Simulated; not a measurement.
# AlSi53H at 2 levels of theory: results, times and hardware

The system is a supercell of composition AlSi53H with a charge of +1 per cell. A run at the HSE06 level (55 atoms, 1×1×1 shifted k mesh) took 2.9 min, on 8 threads of an Arm Neoverse V2, building on an earlier run. Every run below took under five minutes.

Cell: 55 atoms, edges of 11.603 Å, angles of 60°, 20.08 Å³ per atom. Single points with forces, run with an electronic-structure code. Settings: spin-polarised; total moment held. Each run used 8 threads of an Arm Neoverse V2.
- r²SCAN (plane waves to 500 eV with PAW (an earlier set); 2×2×2 shifted mesh): 1.9 min; no gap, largest force 0.160 eV/Å, net moment 1.00 μB
- HSE06 (plane waves to 420 eV with PAW (an earlier set); 1×1×1 shifted mesh; started from an earlier run; also populations, field gradients and analysis of states): 2.9 min; largest force 0.432 eV/Å

No cost ratio is given, since the runs differ in settings. At one k point in this cell, the results of HSE06 may be off.

The HSE06 run was launched with `dft run input.yaml --threads 8 --pin off --max-ram 18841MiB --backend cpu --events-out ev --progress --plain --runs-dir out`.

Each time is the wall time of a single run on a shared host, where other jobs can slow it. The times of the program are those of a development build of December 2026. With spin, its times can include a search for a lower state. The results hold for the settings shown, and need not be converged.
